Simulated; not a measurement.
# C6H11F at 2 levels of theory: results, times and hardware

C6H11F (SMILES CCCC=C(C)F) has 18 atoms, and is taken here as neutral and with spin multiplicity 1. A run at the r²SCAN-D4/def2-SVP level (153 basis functions) took 2.0 s, on 4 threads of an Arm Neoverse V1. Every run below took under ten seconds.

Neighbour distances: C–F 1.36 Å, C–C 1.32 to 1.53 Å, C–H 1.08 to 1.09 Å. Single points, computed with an electronic-structure code. Each run used 4 threads of an Arm Neoverse V1.

| Method | Basis | Energy (hartree) | Wall time | Notes |
| --- | --- | --- | --- | --- |
| r²SCAN-D4 | def2-SVP (153 functions) | −334.64888 | 2.0 s | no search from other starts |
| HF | STO-3G (46 functions) | −328.86473 | 0.20 s |  |

No cost ratio is given, since the runs differ in settings.

The r²SCAN-D4/def2-SVP run was launched with `dft run input.yaml --threads 4 --pin off --max-ram 7830MiB --events-out events.jsonl --progress --plain --runs-dir runs`.

Each time is the wall time of a single run on a host shared with other jobs, which makes it rough. The times of the program are those of a development build of December 2026. Unless noted, its times include a search for a lower state from other starts. The results hold for the settings shown, and need not be converged.
